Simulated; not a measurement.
# The cost of calculations on CuGe8O16

The system is a supercell of composition CuGe8O16 with a charge of +1 per cell. A run at the HSE06 level (25 atoms, 1×1×1 shifted k mesh) finished in 29 s, on one NVIDIA H100 GPU and 2 threads of an AMD EPYC 7R13 (Zen 3). Every run below took under a minute.

Cell: 25 atoms, edges of 6.345, 6.345 and 5.810 Å, angles of 90°, 9.36 Å³ per atom. Single points with forces, computed with an electronic-structure code. Settings: no spin polarisation. Each run used one NVIDIA H100 GPU and 2 threads of an AMD EPYC 7R13 (Zen 3).
- LDA (plane waves to 420 eV with PAW; 1×1×1 shifted mesh): 12 s; gap 1.33 eV, largest force 0.524 eV/Å
- PBE (plane waves to 420 eV with PAW; 2×2×2 shifted mesh): 15 s; gap 1.21 eV, largest force 0.075 eV/Å
- r²SCAN (plane waves to 500 eV with PAW; 1×1×1 shifted mesh): 7.9 s; gap 1.61 eV, largest force 0.387 eV/Å
- HSE06 (plane waves to 420 eV with PAW; 1×1×1 shifted mesh): 29 s; gap 2.98 eV, largest force 0.403 eV/Å

No ratio to PBE is drawn for r²SCAN or HSE06, since the runs differ in settings. From LDA to HSE06 the gap goes from 1.33 to 2.98 eV.

Each time is the wall time of a single run on a shared host, where other jobs can slow it. Other jobs may have used the GPU too. The times of the program are those of a development build of December 2026. Gaps lie between the cell's highest filled and lowest empty level on the k mesh. The 1×1×1 mesh is coarse, and a denser one would cost more. The results hold for the settings shown, and need not be converged.
